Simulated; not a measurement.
# C3H4N: results and run times by method

C3H4N (SMILES C#C[NH+]=C) has 8 atoms, and is taken here with a charge of +1 and with spin multiplicity 1. A run at the CCSD(T)/def2-TZVPP level (180 basis functions) needed 29 s, on 2 threads of an Arm Neoverse V2. Every run below took under a minute.

Neighbour distances: C–N 1.28 to 1.35 Å, C–C 1.20 Å, N–H 1.02 Å, C–H 1.07 to 1.08 Å. Single points, run with an electronic-structure code. Settings: def2-TZVPP (180 functions). Each one ran with 2 threads of an Arm Neoverse V2.

| Method | Energy (hartree) | Correlation energy (hartree) | HOMO–LUMO gap (eV) | Wall time | Notes |
| --- | --- | --- | --- | --- | --- |
| PBE-D4 | −170.94680 | – | – | 1.2 s |  |
| r²SCAN-D4 | −171.05550 | – | – | 2.5 s |  |
| B3LYP-D4 | −171.17200 | – | – | 1.9 s |  |
| PBE0-D4 | −170.95243 | – | 5.33 | 1.6 s |  |
| ωB97M-V | −171.08822 | – | – | 5.0 s |  |
| CCSD(T) | −170.79581 | −0.69974 | – | 29 s | 4 frozen orbitals |

At the same numerical settings on the same kind of machine, r²SCAN-D4 took about 2.0 times as long as PBE-D4, ωB97M-V about 4.0 times and CCSD(T) about 23 times.

The CCSD(T) run was launched with `dft run in.yaml --threads 2 --pin off --events-out ev --progress --plain --max-ram 4352MiB`.

Times are wall-clock times, each measured once on a host shared with other jobs, which makes it rough. The times of the program are those of a development build of December 2026. Unless noted, its times include a search for a lower state from other starts. The results hold for the settings shown, and need not be converged.
